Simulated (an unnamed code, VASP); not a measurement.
# What r²SCAN cost for SrSiI6

The system is a crystal of composition SrSiI6. A relaxation of cell and atoms at the r²SCAN+rVV10 level (8 atoms, 4×4×4 k mesh) finished in 37 min in VASP, with 1 MPI rank on an Intel Xeon.

Starting cell: 8 atoms, space group P4/mmm, edges of 5.271, 5.271 and 9.459 Å, angles of 90°, 32.85 Å³ per atom. Relaxation of cell and atoms, computed with VASP 6.6.1. Settings: plane waves to 550 eV with PAW (I, Si, Sr_sv); a 4×4×4 k mesh; no spin polarisation. r²SCAN+rVV10 took 37 min with 1 MPI rank on an Intel Xeon. Result: relaxed volume 34.88 Å³/atom, no gap.

The time of r²SCAN+rVV10 includes a first relaxation with PBE, which took 14 min.

Starting cell: 8 atoms, space group P4/mmm, edges of 5.700, 5.700 and 11.378 Å, angles of 90°, 46.20 Å³ per atom. Relaxation of cell and atoms, computed with the unnamed code. Settings: plane waves to 420 eV with PAW; a 4×4×2 k mesh; no spin polarisation; PBEsol. Result: relaxed volume 32.85 Å³/atom, no gap.

Each step of the r²SCAN+rVV10 run was launched with `mpirun -np 1 vasp_std > vasp.out`.

Times are wall-clock times, each measured once on a shared host, where other jobs can slow it. Results belong to these settings; their convergence is not shown here.
